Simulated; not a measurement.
# What PBE and CCSD(T) cost for TiSi2H4O3F2

TiSi2H4O3F2 has 12 atoms, and is taken here as neutral and with spin multiplicity 1. A run at the CCSD(T)/def2-SVP level (157 basis functions) took 55 s, on 4 threads of an Arm Neoverse V2, building on an earlier run.

Neighbour distances include: Ti–Si 3.21 Å, Ti–F 1.76 Å, Ti–O 1.80 Å, Si–O 1.68 to 1.69 Å. Single points, computed with an electronic-structure code. Settings: no search from other starts; started from an earlier run. Hardware for each run: 4 threads of an Arm Neoverse V2.

| Method | Basis | Energy (hartree) | Correlation energy (hartree) | HOMO–LUMO gap (eV) | Dipole (D) | Wall time | Notes |
| --- | --- | --- | --- | --- | --- | --- | --- |
| BLYP-D4 | def2-TZVP (298 functions) | −1856.92427 | – | 4.28 | – | 4.6 s |  |
| PBE-D4 | def2-TZVP (298 functions) | −1855.97512 | – | 4.26 | – | 4.1 s |  |
| r²SCAN-D4 | def2-TZVP (298 functions) | −1856.64767 | – | 4.66 | – | 8.5 s |  |
| HF | def2-TZVP (298 functions) | −1852.74335 | – | 14.36 | – | 5.5 s |  |
| PBE0-D4 | def2-TZVP (298 functions) | −1856.02091 | – | 6.63 | 2.40 | 11 s | also forces |
| ωB97X-V | def2-TZVP (298 functions) | −1856.53140 | – | 11.33 | – | 18 s |  |
| MP2 | def2-TZVP (298 functions) | −1854.55392 | −1.81055 | – | – | 7.5 s | 20 frozen orbitals |
| RPA@PBE | def2-TZVP (298 functions) | −1855.35801 | −2.79554 | – | – | 12 s | 20 frozen orbitals |
| CCSD(T) | def2-SVP (157 functions) | −1853.35457 | −1.49228 | – | – | 55 s | 20 frozen orbitals |

No ratio to PBE-D4/def2-TZVP is drawn for the higher levels, because of different settings or a start from an earlier run.

The CCSD(T)/def2-SVP run was launched with `dft run in.yaml --threads 4 --pin off --events-out ev --progress --plain --max-ram 4787MiB`.

Times are wall-clock times, each measured once on a host shared with other jobs, which makes it rough. The times of the program are those of a development build of December 2026. Results belong to these settings; their convergence is not shown here.
